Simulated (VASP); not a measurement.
# How long does r²SCAN take for EuVO3?

The system is a periodic cell of composition EuVO3. A run at the r²SCAN+U level (5 atoms, 5×5×5 k mesh) finished in 10 min in VASP, with 1 MPI rank on an Intel Xeon 6975P-C (Granite Rapids).

Cell: 5 atoms, edges of 3.847, 3.847 and 3.851 Å, angles of 90°, 90° and 90.1°, 11.40 Å³ per atom. Single points with forces, stress and populations, computed with VASP 6.6.1. Settings: spin-polarised.

| Method | Basis | k mesh | Gap (eV) | Pressure (GPa) | Net moment (μB) | Wall time | Hardware | Notes |
| --- | --- | --- | --- | --- | --- | --- | --- | --- |
| LDA | PAW (Eu, O, V_sv), 520 eV | 5×5×5 | none | −12.2 | 6.05 | 4.8 min | 1 MPI rank, Intel Xeon 6975P-C (Granite Rapids) |  |
| PBE | PAW (Eu, O, V_sv), 600 eV | 7×7×7 | none | 0.4 | 6.88 | 5.6 min | 1 MPI rank, Intel Xeon Platinum 8488C (Sapphire Rapids) |  |
| r²SCAN+U | PAW (Eu, O, V_sv), 520 eV | 5×5×5 | none | 5.7 | 8.00 | 10 min | 1 MPI rank, Intel Xeon 6975P-C (Granite Rapids) | U = 5 eV on Eu, 5 eV on V |

No ratio to PBE is drawn for r²SCAN+U, since the runs differ in hardware and settings.

The r²SCAN+U run was launched with `mpirun -np 1 vasp_std > vasp.out`.

Times are wall-clock times, each measured once on a host shared with other jobs, which makes it rough. Results belong to these settings; their convergence is not shown here.
